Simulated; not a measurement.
# Li31SiF32: results and run times by method

The system is a supercell of composition Li31SiF32 with a charge of +3 per cell. A run at the HSE06 level (64 atoms, 1×1×1 shifted k mesh) finished in 76 s, on 7 threads of an Arm Neoverse V2.

Starting cell: 64 atoms, edges of 8.015 Å, angles of 90°, 8.05 Å³ per atom. Relaxation of the atoms, computed with an electronic-structure code. Further output: populations. Settings: plane waves to 420 eV with PAW; a 1×1×1 shifted k mesh; no spin polarisation; symmetry off. PBEsol took 19 s on 7 threads of an Arm Neoverse V2. Result: gap 8.31 eV.

Cell: 64 atoms, edges of 8.015 Å, angles of 90°, 8.05 Å³ per atom. Its atoms' positions may differ from those above. Single point with forces, populations and analysis of states, run with an electronic-structure code. Settings: plane waves to 420 eV with PAW; a 1×1×1 shifted k mesh; no spin polarisation; symmetry off. HSE06 took 76 s on 7 threads of an Arm Neoverse V2. Result: gap 10.81 eV, largest force 0.356 eV/Å.

The HSE06 run was launched with `dft run in.yaml --threads 7 --pin off --max-ram 13300MiB --runs-dir r --events-out ev --progress --plain`.

Times are wall-clock times, each measured once on a host shared with other jobs, which makes it rough. The times of the program are those of a development build of December 2026. Gaps lie between the cell's highest filled and lowest empty level on the k mesh. The 1×1×1 mesh is coarse, and a denser one would cost more. Results belong to these settings; their convergence is not shown here.
